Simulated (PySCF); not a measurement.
# C4H6ClGa at 5 levels of theory: results, times and hardware

C4H6ClGa has 12 atoms, and is taken here as neutral and with spin multiplicity 1. An NMR calculation at the B3LYP/pcSseg-1 level (163 basis functions) finished in 20 s in PySCF, on 1 thread of an Arm Neoverse V1. Every run below took under a minute.

Neighbour distances include: Ga–C 2.00 to 2.40 Å, C–Cl 1.74 Å, C–C 1.37 to 1.49 Å, Ga–H 1.56 Å. NMR calculations, run with PySCF 2.14.0 (with in-house routines). Settings: pcSseg-1 (163 functions); density fitting. Hardware for each run: 1 thread of an Arm Neoverse V1.

| Method | Mean C shielding (ppm) | Mean H shielding (ppm) | HOMO–LUMO gap (eV) | Wall time |
| --- | --- | --- | --- | --- |
| BLYP | 92.9 | 28.41 | 3.67 | 29 s |
| PBE | 99.0 | 28.21 | 3.75 | 28 s |
| B3LYP | 97.5 | 28.52 | 5.06 | 20 s |
| CAM-B3LYP | 101.0 | 28.53 | 7.61 | 26 s |
| PBE0 | 104.2 | 28.40 | 5.50 | 19 s |

With matching settings and hardware, PBE0 took about 0.67 times as long as PBE. A ratio under one can come from fewer iterations or a quieter host.

Each time is the wall time of a single run on a shared host, where other jobs can slow it. The results hold for the settings shown, and need not be converged.
